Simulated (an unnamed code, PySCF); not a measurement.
What r²SCAN and CCSD(T) cost for CH9FOSi3

CH9FOSi3 (SMILES C[SiH2]O[SiH2][SiH2]F) has 15 atoms, and is taken here as neutral and with spin multiplicity 1. A run at the CCSD(T)/def2-SVP level (141 basis functions) needed 20 s in the unnamed code, on 4 threads of an Arm Neoverse V1.

Neighbour distances include: Si–Si 2.36 Å, Si–F 1.64 Å, Si–O 1.66 to 1.67 Å, Si–C 1.86 Å. Single points, run with the unnamed code. Each one ran with 4 threads of an Arm Neoverse V1.

Method   Basis                       Energy (hartree)  Correlation energy (hartree)  Wall time  Notes
MP2      def2-TZVPP (345 functions)  −1085.53188       −1.03004                      11 s       18 frozen orbitals
CCSD(T)  def2-SVP (141 functions)    −1084.80624       −0.89675                      20 s       18 frozen orbitals

No cost ratio is given, since the runs differ in settings.

Another geometry was used too. Neighbour distances include: Si–Si 2.29 Å, Si–F 1.62 Å, Si–O 1.62 Å, Si–C 1.89 Å. NMR calculation with field gradients and fields on a grid, computed with PySCF 2.14.0 (with in-house routines). Settings: pcSseg-1 (168 functions); density fitting; PBE0. Result: mean C shielding 187.8 ppm, mean H shielding 28.00 ppm, HOMO–LUMO gap 7.02 eV.

Another geometry was used too. Neighbour distances include: Si–Si 2.30 Å, Si–F 1.62 Å, Si–O 1.62 Å, Si–C 1.90 Å. Single point, computed with the unnamed code. Settings: def2-SVP (141 functions); no search from other starts. r²SCAN-D4 took 2.4 s on 4 threads of an Arm Neoverse V1. Result: energy −1086.55718 hartree.

The CCSD(T)/def2-SVP run was launched with:
    dft run input.yaml --threads 4 --pin off --max-ram 7830MiB --events-out events.jsonl --progress --plain --runs-dir runs

Each time is the wall time of a single run on a host shared with other jobs, which makes it rough. The times of the unnamed code are those of a development build of December 2026. Unless noted, its times include a search for a lower state from other starts. Results belong to these settings; their convergence is not shown here.
